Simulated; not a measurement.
# C5H3N3S at 2 levels of theory: results, times and hardware

C5H3N3S (SMILES C=Nc1cc(C#N)ns1) has 12 atoms, and is taken here as neutral and with spin multiplicity 1. A run at the r²SCAN-D4/def2-SVP level (145 basis functions) needed 2.1 s, on 4 threads of an Arm Neoverse V1. Every run below took under ten seconds.

Neighbour distances include: N–S 1.61 Å, C–S 1.77 Å, C–N 1.15 to 1.35 Å, C–C 1.37 to 1.41 Å. Single points, computed with an electronic-structure code. Hardware for each run: 4 threads of an Arm Neoverse V1.

| Method | Basis | Energy (hartree) | Wall time | Notes |
| --- | --- | --- | --- | --- |
| r²SCAN-D4 | def2-SVP (145 functions) | −754.10018 | 2.1 s | no search from other starts |
| HF | STO-3G (52 functions) | −743.06383 | 0.24 s |  |

No ratio is drawn from the two times, since the runs differ in settings.

The r²SCAN-D4/def2-SVP run was launched with `dft run input.yaml --threads 4 --pin off --max-ram 7830MiB --events-out events.jsonl --progress --plain --runs-dir runs`.

Each time is the wall time of a single run on a shared host, where other jobs can slow it. The program was a development build of December 2026, and later builds may differ in speed. Unless noted, its times include a search for a lower state from other starts. The results hold for the settings shown, and need not be converged.
